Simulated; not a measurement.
# Timings for C4H8P2: r²SCAN, CCSD(T) and more

C4H8P2 (SMILES C#CPP(C)C) has 14 atoms, and is taken here as neutral and with spin multiplicity 1. A run at the CCSD(T)/def2-SVP level (132 basis functions) finished in 4.2 s, on 4 threads of an AMD EPYC 9R45 (Zen 5). Every run below took under ten seconds.

Neighbour distances include: P–P 2.28 Å, C–P 1.78 to 1.87 Å, C–C 1.22 Å, P–H 1.43 Å. Single points, run with an electronic-structure code. Each one ran with 4 threads of an AMD EPYC 9R45 (Zen 5).
- MP2 (def2-TZVPP, 320 functions; 14 frozen orbitals): 2.6 s; energy −838.58879 hartree, correlation energy −0.96391 hartree
- CCSD(T) (def2-SVP, 132 functions; 14 frozen orbitals): 4.2 s; energy −838.09076 hartree, correlation energy −0.88040 hartree

No cost ratio is given, since the runs differ in settings.

Another geometry was used too. Neighbour distances include: P–P 2.19 Å, C–P 1.76 to 1.86 Å, C–C 1.20 Å, P–H 1.41 Å. Single point, run with an electronic-structure code. Settings: def2-SVP (132 functions); no search from other starts. r²SCAN-D4 took 0.54 s on 4 threads of an AMD EPYC 9R45 (Zen 5). Result: energy −839.39724 hartree.

The CCSD(T)/def2-SVP run was launched with `dft run input.yaml --threads 4 --pin off --max-ram 7830MiB --events-out events.jsonl --progress --plain --runs-dir runs`.

Times are wall-clock times, each measured once on a host shared with other jobs, which makes it rough. The times of the program are those of a development build of December 2026. Unless noted, its times include a search for a lower state from other starts. The results hold for the settings shown, and need not be converged.
